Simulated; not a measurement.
# The cost of calculations on C2HSeSi

C2HSeSi (SMILES C#C[Se]#[Si]) has 5 atoms, and is taken here as neutral and with spin multiplicity 2. A run at the r²SCAN-D4/def2-SVP level (83 basis functions) finished in 5.7 s, on 1 thread of an Arm Neoverse V1. Every run below took under ten seconds.

Neighbour distances: Si–Se 2.33 Å, C–Se 1.82 Å, C–C 1.20 Å, C–H 1.05 Å. Single points, run with an electronic-structure code. Settings: unrestricted. Hardware for each run: 1 thread of an Arm Neoverse V1.

| Method | Basis | Energy (hartree) | Wall time | Notes |
| --- | --- | --- | --- | --- |
| r²SCAN-D4 | def2-SVP (83 functions) | −2767.21159 | 5.7 s | no search from other starts |
| HF | STO-3G (38 functions) | −2734.41964 | 1.8 s |  |

No ratio is drawn from the two times, since the runs differ in settings.

The r²SCAN-D4/def2-SVP run was launched with `dft run input.yaml --threads 1 --pin off --max-ram 2610MiB --events-out events.jsonl --progress --plain --runs-dir runs`.

Times are wall-clock times, each measured once on a shared host, where other jobs can slow it. The times of the program are those of a development build of December 2026. Unless noted, its times include a search for a lower state from other starts. The results hold for the settings shown, and need not be converged.
